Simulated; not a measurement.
# Timings for ZnSi2H4: HF and r²SCAN

ZnSi2H4 (SMILES [SiH3][Si][ZnH]) has 7 atoms, and is taken here as neutral and with spin multiplicity 3, which need not be its ground state. A run at the r²SCAN-D4/def2-SVP level (87 basis functions) needed 2.0 s, on 1 thread of an AMD EPYC 9R45 (Zen 5). Every run below took under ten seconds.

Neighbour distances: Zn–Si 2.38 Å, Si–Si 2.29 Å, Zn–H 1.59 Å, Si–H 1.47 Å. Single points, run with an electronic-structure code. Settings: unrestricted. Each one ran with 1 thread of an AMD EPYC 9R45 (Zen 5).
- r²SCAN-D4 (def2-SVP, 87 functions; no search from other starts): 2.0 s; energy −2360.17715 hartree
- HF (STO-3G, 40 functions): 8.1 s; energy −2330.95039 hartree

No cost ratio is given, since the runs differ in settings. ⟨S²⟩ of the unrestricted determinant reaches 3.65, against 2.00 for a pure spin state.

The r²SCAN-D4/def2-SVP run was launched with `dft run input.yaml --threads 1 --pin off --max-ram 2610MiB --events-out events.jsonl --progress --plain --runs-dir runs`.

Each time is the wall time of a single run on a host shared with other jobs, which makes it rough. The times of the program are those of a development build of December 2026. Unless noted, its times include a search for a lower state from other starts. The results hold for the settings shown, and need not be converged.
